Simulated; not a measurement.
# In3AlN4: results and run times by method

The system is a periodic cell of composition In3AlN4. A run at the r²SCAN level (96 atoms, 1×1×1 shifted k mesh) needed 5.0 s, on one NVIDIA GB200 GPU and 8 threads of an Arm Neoverse V2.

Cell: 96 atoms, space group P1, edges of 10.273, 11.858 and 11.074 Å, angles of 90°, 14.05 Å³ per atom. Single point with forces, populations and analysis of states, computed with an electronic-structure code. Settings: plane waves to 500 eV with PAW; a 1×1×1 shifted k mesh; no spin polarisation; symmetry off. r²SCAN took 5.0 s on one NVIDIA GB200 GPU and 8 threads of an Arm Neoverse V2. Result: gap 1.99 eV, largest force 0.135 eV/Å.

Starting cell: 96 atoms, space group P1, edges of 10.293, 11.886 and 11.063 Å, angles of 90°, 14.10 Å³ per atom. Relaxation of the atoms and part of the cell, computed with an electronic-structure code. Further output: populations. Settings: plane waves to 420 eV with PAW; a 1×1×1 shifted k mesh; no spin polarisation; symmetry off. PBEsol took 7.4 s on one NVIDIA GB200 GPU and 8 threads of an Arm Neoverse V2. Result: relaxed volume 14.05 Å³/atom, gap 1.66 eV.

The r²SCAN run was launched with `dft run in.yaml --threads 8 --pin off --max-ram 118750MiB --runs-dir r --events-out ev --progress --plain --backend cuda --devices 0, --max-vram 170GiB`.

Times are wall-clock times, each measured once on a shared host, where other jobs can slow it. Other jobs may have used the GPU too. The program was a development build of December 2026, and later builds may differ in speed. Gaps are read on the k mesh, which can miss the band edges. Results belong to these settings; their convergence is not shown here.
